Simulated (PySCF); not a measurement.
# How long does PBE0 take for C5H7F3O?

C5H7F3O (SMILES C=CCCOC(F)(F)F) has 16 atoms, and is taken here as neutral and with spin multiplicity 1. An NMR calculation at the PBE0/pcSseg-1 level (188 basis functions) took 26 s in PySCF, on 1 thread of an Intel Xeon 6975P-C (Granite Rapids).

Neighbour distances: C–F 1.33 to 1.35 Å, C–O 1.31 to 1.44 Å, C–C 1.32 to 1.53 Å, C–H 1.08 to 1.10 Å. NMR calculations, run with PySCF 2.14.0 (with in-house routines). Settings: density fitting. Each run used 1 thread of an Intel Xeon 6975P-C (Granite Rapids).
- HCTH407 (IGLO-II, 240 functions; also field gradients): 46 s; mean C shielding 85.6 ppm, mean H shielding 27.69 ppm, HOMO–LUMO gap 5.75 eV
- LC-ωPBE (6-31++G**, 204 functions): 90 s; mean C shielding 105.1 ppm, mean H shielding 27.41 ppm, HOMO–LUMO gap 11.61 eV
- PBE0 (pcSseg-1, 188 functions; also field gradients): 26 s; mean C shielding 84.8 ppm, mean H shielding 27.30 ppm, HOMO–LUMO gap 7.95 eV

No ratio to HCTH407/IGLO-II is drawn for LC-ωPBE/6-31++G** or PBE0/pcSseg-1, since the runs differ in settings.

Each time is the wall time of a single run on a host shared with other jobs, which makes it rough. The results hold for the settings shown, and need not be converged.
